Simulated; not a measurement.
# Timings for C5H9ClGe: MP2 and CCSD(T)

C5H9ClGe (SMILES [Cl][GeH2][CH]1C=CCC1) has 16 atoms, and is taken here as neutral and with spin multiplicity 3, which need not be its ground state. A run at the CCSD(T)/def2-SVP level (165 basis functions) took 5.0 min, on 4 threads of an AMD EPYC 7R43 (Zen 3). Every run below took under ten minutes.

Neighbour distances include: Ge–Cl 2.21 Å, Ge–C 2.00 Å, C–C 1.49 to 1.57 Å, Ge–H 1.55 Å. Single points, computed with an electronic-structure code. Settings: unrestricted. Each run used 4 threads of an AMD EPYC 7R43 (Zen 3).
- MP2 (def2-TZVPP, 371 functions; 19 frozen orbitals): 28 s; energy −2730.69879 hartree, correlation energy −1.23045 hartree
- CCSD(T) (def2-SVP, 165 functions; 19 frozen orbitals): 5.0 min; energy −2729.94806 hartree, correlation energy −1.11072 hartree

No ratio is drawn from the two times, since the runs differ in settings.

The CCSD(T)/def2-SVP run was launched with `dft run input.yaml --threads 4 --pin off --max-ram 7830MiB --events-out events.jsonl --progress --plain --runs-dir runs`.

Each time is the wall time of a single run on a shared host, where other jobs can slow it. The times of the program are those of a development build of December 2026. Unless noted, its times include a search for a lower state from other starts. The results hold for the settings shown, and need not be converged.
